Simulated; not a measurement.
# The cost of calculations on GeH3BrClF

GeH3BrClF has 7 atoms, and is taken here as neutral and with spin multiplicity 1. A geometry optimisation at the B3LYP-D4/def2-SVP level (111 basis functions) took 39 s, on 2 threads of an AMD EPYC 7R43 (Zen 3). Every run below took under a minute.

Neighbour distances at the start: Ge–Br 2.39 Å, Ge–Cl 2.18 Å, Ge–H 1.51 to 1.54 Å, F–H 0.93 Å. No bond of normal length joins GeH2BrCl and HF, which come within 2.17 Å. Geometry optimisation, run with an electronic-structure code. Settings: def2-SVP (111 functions). B3LYP-D4 took 39 s on 2 threads of an AMD EPYC 7R43 (Zen 3). Result: energy −5212.37742 hartree, dipole 1.57 D.

Neighbour distances at the start: Ge–Br 2.39 Å, Ge–Cl 2.18 Å, Ge–H 1.53 to 1.55 Å, F–H 0.93 Å. No bond of normal length joins GeH2BrCl and HF, which come within 2.14 Å. Geometry optimisation, computed with an electronic-structure code. Settings: def2-SVP (111 functions). PBE-D4 took 39 s on 2 threads of an Arm Neoverse V1. Result: energy −5211.29829 hartree, dipole 0.56 D.

The B3LYP-D4 run was launched with `dft run input.yaml --threads 2 --pin off --max-ram 3072MiB --backend cpu --events-out ev --progress --plain --runs-dir out`.

Times are wall-clock times, each measured once on a host shared with other jobs, which makes it rough. The program was a development build of December 2026, and later builds may differ in speed. Unless noted, its times include a search for a lower state from other starts. The results hold for the settings shown, and need not be converged.
